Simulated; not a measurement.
PbSO3 at 3 levels of theory: results, times and hardware

The system is a crystal of composition PbSO3. A relaxation of cell and atoms at the r²SCAN level (20 atoms, 4×4×4 k mesh) took 2.8 min, on 8 threads of an Intel Xeon Platinum 8259CL (Cascade Lake).

Starting cell: 20 atoms, space group Pnma, edges of 8.054, 5.570 and 6.907 Å, angles of 90°, 15.49 Å³ per atom. Relaxations of cell and atoms, run with an electronic-structure code. Settings: a 4×4×4 k mesh; no spin polarisation.

Method  Basis                         Relaxed volume (Å³/atom)  Gap (eV)  Wall time  Hardware                                              Notes
PBE     PAW (an earlier set), 420 eV  15.57                     3.62      68 s       8 threads, Intel Xeon 6975P-C (Granite Rapids)
PBEsol  PAW (an earlier set), 420 eV  14.61                     3.76      94 s       8 threads, Intel Xeon 6975P-C (Granite Rapids)
r²SCAN  PAW (an earlier set), 500 eV  14.83                     4.24      2.8 min    8 threads, Intel Xeon Platinum 8259CL (Cascade Lake)  also fields on a grid

No ratio to PBE is drawn for r²SCAN, since the runs differ in hardware and settings.

The r²SCAN run was launched with:
    dft run input.yaml --threads 8 --pin off --max-ram 22528MiB --backend cpu --events-out ev --progress --plain --runs-dir out

Times are wall-clock times, each measured once on a host shared with other jobs, which makes it rough. The times of the program are those of a development build of December 2026. Gaps are read on the k mesh, which can miss the band edges. Results belong to these settings; their convergence is not shown here.
